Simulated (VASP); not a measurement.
# The cost of calculations on Cd

The system is a crystal of composition Cd. A run at the r²SCAN level (2 atoms, 8×8×8 k mesh) took 1.9 min in VASP, with 1 MPI rank on an Intel Xeon Platinum 8488C (Sapphire Rapids). Every run below took under five minutes.

Cell: 2 atoms, space group I4_1/amd, edges of 4.137 Å, angles of 97.4°, 97.4° and 137.8°, 22.18 Å³ per atom. Single points with forces and stress, run with VASP 6.6.1. Settings: plane waves to 520 eV with PAW (Cd); an 8×8×8 k mesh; no spin polarisation.

| Method | Gap (eV) | Pressure (GPa) | Wall time | Hardware | Notes |
| --- | --- | --- | --- | --- | --- |
| PBEsol | none | 4.1 | 30 s | 1 MPI rank, Intel Xeon |  |
| r²SCAN | none | 6.3 | 1.9 min | 1 MPI rank, Intel Xeon Platinum 8488C (Sapphire Rapids) | also fields on a grid |

No cost ratio is given, since the runs differ in hardware and settings. The time of r²SCAN includes a first step with PBE, which took 22 s.

The starting cell is the same as above. Relaxation of cell and atoms, computed with VASP 6.6.1. Settings: plane waves to 600 eV with PAW (Cd); a 6×6×6 k mesh; no spin polarisation. r²SCAN took 4.5 min with 1 MPI rank on an Intel Xeon Platinum 8488C (Sapphire Rapids). Result: relaxed volume 24.62 Å³/atom, no gap.

The time of r²SCAN includes a first step with PBE, which took 14 s.

Each step of the r²SCAN (single point) run was launched with `mpirun -np 1 vasp_std > vasp.out`.

Times are wall-clock times, each measured once on a host shared with other jobs, which makes it rough. The results hold for the settings shown, and need not be converged.
